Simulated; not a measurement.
# The cost of calculations on C2H8FSi

C2H8FSi has 12 atoms, and is taken here as neutral and with spin multiplicity 2. A run at the CCSD(T)/def2-TZVPP level (247 basis functions) finished in 4.4 min, on 8 threads of an Arm Neoverse V1.

Neighbour distances: Si–C 1.87 Å, C–F 1.33 Å, Si–H 1.49 Å, C–H 1.08 to 1.09 Å. No bond of normal length joins CH6Si and CH2F, which come within 2.84 Å. The geometry need not be a minimum. Single points, computed with an electronic-structure code. Settings: unrestricted. Each run used 8 threads of an Arm Neoverse V1.

| Method | Basis | Energy (hartree) | Correlation energy (hartree) | Wall time | Notes |
| --- | --- | --- | --- | --- | --- |
| BLYP-D4 | def2-TZVPP (247 functions) | −470.31286 | – | 1.7 s |  |
| PBE-D4 | def2-TZVPP (247 functions) | −469.99791 | – | 1.7 s |  |
| B97M-V | def2-TZVPP (247 functions) | −470.25101 | – | 7.0 s |  |
| r²SCAN-D4 | def2-TZVPP (247 functions) | −470.24459 | – | 3.2 s |  |
| HF | STO-3G (32 functions) | −463.03808 | – | 0.10 s |  |
| B3LYP-D4 | def2-TZVPP (247 functions) | −470.40804 | – | 2.4 s |  |
| PBE0-D4 | def2-TZVPP (247 functions) | −470.04508 | – | 2.9 s |  |
| ωB97M-V | def2-TZVPP (247 functions) | −470.25065 | – | 6.5 s |  |
| B2PLYP | def2-TZVPP (247 functions) | −470.10621 | – | 3.6 s | 8 frozen orbitals |
| MP2 | def2-QZVPP (481 functions) | −469.57856 | −0.77136 | 15 s | 8 frozen orbitals |
| RPA@PBE | def2-TZVPP (247 functions) | −469.98339 | −1.24492 | 3.6 s | 8 frozen orbitals |
| CCSD(T) | def2-TZVPP (247 functions) | −469.58505 | −0.79546 | 4.4 min | 8 frozen orbitals |

No ratio to PBE-D4/def2-TZVPP is drawn for the higher levels, because of different settings or searches for a lower state.

The CCSD(T)/def2-TZVPP run was launched with `dft run in.yaml --threads 8 --pin off --events-out ev --progress --plain --max-ram 19148MiB`.

Each time is the wall time of a single run on a host shared with other jobs, which makes it rough. The program was a development build of December 2026, and later builds may differ in speed. Unless noted, its times include a search for a lower state from other starts. Results belong to these settings; their convergence is not shown here.
